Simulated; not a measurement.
# AlH3O: results and run times by method

AlH3O has 5 atoms, and is taken here as neutral and with spin multiplicity 1. A geometry optimisation at the PBE0-D4/def2-TZVP level (86 basis functions) took 36 s, on 2 threads of an Arm Neoverse V2. Every run below took under a minute.

Neighbour distances: Al–O 1.65 Å, O–H 0.95 Å. No bond of normal length joins AlHO, H and H, which come within 0.93 Å. Single points, run with an electronic-structure code. Each one ran with 1 thread of an Arm Neoverse V1.

| Method | Basis | Energy (hartree) | Wall time | Notes |
| --- | --- | --- | --- | --- |
| r²SCAN-D4 | def2-SVP (47 functions) | −319.21576 | 0.93 s | no search from other starts |
| HF | STO-3G (17 functions) | −314.47554 | 0.08 s |  |

No cost ratio is given, since the runs differ in settings.

Neighbour distances at the start: Al–O 1.63 Å, O–H 0.93 Å. No bond of normal length joins AlHO, H and H, which come within 0.94 Å. Geometry optimisation, computed with an electronic-structure code. Settings: def2-TZVP (86 functions). PBE0-D4 took 36 s on 2 threads of an Arm Neoverse V2. Result: energy −319.30632 hartree, dipole 1.22 D.

The PBE0-D4/def2-TZVP run was launched with `dft run in.yaml --threads 2 --pin off --events-out ev --progress --plain --max-ram 4352MiB`.

Times are wall-clock times, each measured once on a host shared with other jobs, which makes it rough. The times of the program are those of a development build of December 2026. Unless noted, its times include a search for a lower state from other starts. The results hold for the settings shown, and need not be converged.
